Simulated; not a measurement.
The cost of calculations on Cs3LiCl4

The system is a crystal of composition Cs3LiCl4. A relaxation of cell and atoms at the r²SCAN+rVV10 level (8 atoms, 4×4×4 k mesh) needed 51 s, on 4 threads of an Arm Neoverse N1.

Starting cell: 8 atoms, space group Pm-3m, edges of 6.692 Å, angles of 90°, 37.46 Å³ per atom. Relaxation of cell and atoms, run with an electronic-structure code. Settings: plane waves to 500 eV with PAW; a 4×4×4 k mesh; no spin polarisation. r²SCAN+rVV10 took 51 s on 4 threads of an Arm Neoverse N1. Result: relaxed volume 38.17 Å³/atom, gap 4.52 eV.

Starting cell: 8 atoms, space group Pm-3m, edges of 6.610 Å, angles of 90°, 36.10 Å³ per atom. Relaxation of cell and atoms, computed with an electronic-structure code. Settings: plane waves to 420 eV with PAW; a 4×4×4 k mesh; no spin polarisation. PBEsol took 12 s on 4 threads of an Arm Neoverse N1. Result: relaxed volume 37.46 Å³/atom, gap 3.93 eV.

The r²SCAN+rVV10 run was launched with:
    dft run input.yaml --threads 4 --pin off --max-ram 4608MiB --backend cpu --events-out ev --progress --plain --runs-dir out

Times are wall-clock times, each measured once on a host shared with other jobs, which makes it rough. The times of the program are those of a development build of December 2026. Gaps are read on the k mesh, which can miss the band edges. The results hold for the settings shown, and need not be converged.
